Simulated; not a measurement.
# CH6S2Si: results and run times by method

CH6S2Si (SMILES CS[SiH2]S) has 10 atoms, and is taken here as neutral and with spin multiplicity 1. A run at the CCSD(T)/def2-TZVPP level (241 basis functions) took 4.8 min, on 2 threads of an AMD EPYC 7B13 (Zen 3). Every run below took under five minutes.

Neighbour distances include: Si–S 2.12 to 2.14 Å, C–S 1.82 Å, S–H 1.34 Å, Si–H 1.48 Å. Single points, computed with an electronic-structure code. Each one ran with 2 threads of an AMD EPYC 7B13 (Zen 3).

| Method | Basis | Energy (hartree) | Correlation energy (hartree) | HOMO–LUMO gap (eV) | Dipole (D) | Wall time | Notes |
| --- | --- | --- | --- | --- | --- | --- | --- |
| LDA | def2-TZVPP (241 functions) | −1123.38959 | – | 4.89 | – | 1.8 s |  |
| revPBE-D4 | def2-TZVPP (241 functions) | −1127.50572 | – | 5.02 | – | 2.7 s |  |
| B97M-V | def2-TZVPP (241 functions) | −1127.42399 | – | 5.58 | – | 11 s |  |
| r²SCAN-D4 | def2-TZVPP (241 functions) | −1127.59432 | – | 5.53 | 0.96 | 6.0 s | also forces |
| HF | def2-TZVPD (226 functions) | −1125.46322 | – | – | 0.87 | 4.4 s | also forces |
| HSE06-D4 | def2-TZVPP (241 functions) | −1127.23141 | – | 6.32 | – | 4.8 s |  |
| PBE0-D4 | def2-TZVPP (241 functions) | −1127.25607 | – | 7.10 | – | 4.4 s |  |
| ωB97X-V | def2-TZVPP (241 functions) | −1127.52141 | – | 11.55 | – | 10 s |  |
| PBE-QIDH | def2-TZVPP (241 functions) | −1126.98766 | – | – | – | 7.5 s | 16 frozen orbitals |
| MP2 | def2-QZVPP (447 functions) | −1126.20886 | −0.71142 | – | – | 25 s | 16 frozen orbitals |
| RPA@PBE | def2-TZVPP (241 functions) | −1126.56424 | −1.15434 | – | – | 6.0 s | 16 frozen orbitals |
| CCSD(T) | def2-TZVPP (241 functions) | −1126.21453 | −0.75055 | – | – | 4.8 min | 16 frozen orbitals |

On like hardware and at like settings, PBE-QIDH/def2-TZVPP took about 4.3 times as long as LDA/def2-TZVPP, RPA@PBE/def2-TZVPP about 3.4 times and CCSD(T)/def2-TZVPP about 160 times. No ratio to LDA/def2-TZVPP is drawn for r²SCAN-D4/def2-TZVPP or MP2/def2-QZVPP, since the runs differ in settings.

The CCSD(T)/def2-TZVPP run was launched with `dft run in.yaml --threads 2 --pin off --events-out ev --progress --plain --max-ram 4352MiB`.

Times are wall-clock times, each measured once on a shared host, where other jobs can slow it. The times of the program are those of a development build of December 2026. Unless noted, its times include a search for a lower state from other starts. The results hold for the settings shown, and need not be converged.
